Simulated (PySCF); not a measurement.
The cost of calculations on C5H10S

C5H10S (SMILES CCSC1CC1) has 16 atoms, and is taken here as neutral and with spin multiplicity 1. An NMR calculation at the PBE0/6-311G** level (176 basis functions) finished in 33 s in PySCF, on 1 thread of an Intel Xeon at 2.7 GHz. Every run below took under a minute.

Neighbour distances: C–S 1.80 to 1.83 Å, C–C 1.50 to 1.52 Å, C–H 1.08 to 1.09 Å. NMR calculations, run with PySCF 2.14.0 (with in-house routines). Settings: density fitting. Each one ran with 1 thread of an Intel Xeon at 2.7 GHz.

Method     Basis                     Mean C shielding (ppm)  Mean H shielding (ppm)  HOMO–LUMO gap (eV)  Wall time  Notes
BHandHLYP  3-21G (78 functions)      192.4                   32.00                   10.22               13 s       also field gradients
PBE0       6-311G** (176 functions)  171.3                   30.65                   7.20                33 s

No cost ratio is given, since the runs differ in settings.

Times are wall-clock times, each measured once on a shared host, where other jobs can slow it. Results belong to these settings; their convergence is not shown here.
